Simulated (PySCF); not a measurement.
# C3H10Al2Cl2: results and run times by method

C3H10Al2Cl2 (SMILES CC[CH2][AlH-]1[Cl+][AlH2-][Cl+]1) has 17 atoms, and is taken here as neutral and with spin multiplicity 1. An NMR calculation at the PBE0/pcSseg-1 level (197 basis functions) took 28 s in PySCF, on 1 thread of an AMD EPYC 7B13 (Zen 3). Every run below took under a minute.

Neighbour distances include: Al–Cl 2.17 to 2.23 Å, Al–C 1.99 Å, C–C 1.52 to 1.54 Å, Al–H 1.54 Å. NMR calculations with field gradients, computed with PySCF 2.14.0 (with in-house routines). Settings: pcSseg-1 (197 functions); density fitting. Each one ran with 1 thread of an AMD EPYC 7B13 (Zen 3).

| Method | Mean C shielding (ppm) | Mean H shielding (ppm) | HOMO–LUMO gap (eV) | Wall time | Notes |
| --- | --- | --- | --- | --- | --- |
| PBE0 | 164.8 | 29.46 | 7.35 | 28 s |  |
| WP04 | 152.2 | 30.15 | 7.12 | 36 s | continuum solvent, benzene |

No ratio is drawn from the two times, since the runs differ in settings.

Times are wall-clock times, each measured once on a shared host, where other jobs can slow it. Results belong to these settings; their convergence is not shown here.
